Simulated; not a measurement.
# The cost of calculations on Si53O

The system is a supercell of composition Si53O. A run at the HSE06 level (54 atoms, 1×1×1 shifted k mesh) took 7.3 s, on one NVIDIA H100 GPU and 4 threads of an AMD EPYC 7R13 (Zen 3), building on an earlier run. Every run below took under ten seconds.

Cell: 54 atoms, edges of 11.603 Å, angles of 60°, 20.46 Å³ per atom. Single points with forces, computed with an electronic-structure code. Settings: no spin polarisation. Hardware for each run: one NVIDIA H100 GPU and 4 threads of an AMD EPYC 7R13 (Zen 3).

| Method | Basis | k mesh | Gap (eV) | Largest force (eV/Å) | Wall time | Notes |
| --- | --- | --- | --- | --- | --- | --- |
| PBE | PAW (an earlier set), 420 eV | 2×2×2 shifted | 0.66 | 0.020 | 3.2 s | started from an earlier run; also populations and analysis of states |
| r²SCAN | PAW (an earlier set), 500 eV | 2×2×2 shifted | 0.72 | 0.319 | 3.2 s |  |
| HSE06 | PAW (an earlier set), 420 eV | 1×1×1 shifted | 1.18 | 0.503 | 7.3 s | started from an earlier run; also populations and analysis of states |

No ratio to PBE is drawn for r²SCAN or HSE06, since the runs differ in settings. At one k point in this cell, the results of HSE06 may be off.

Each time is the wall time of a single run on a host shared with other jobs, which makes it rough. Other jobs may have used the GPU too. The times of the program are those of a development build of December 2026. Gaps lie between the cell's highest filled and lowest empty level on the k mesh. Results belong to these settings; their convergence is not shown here.
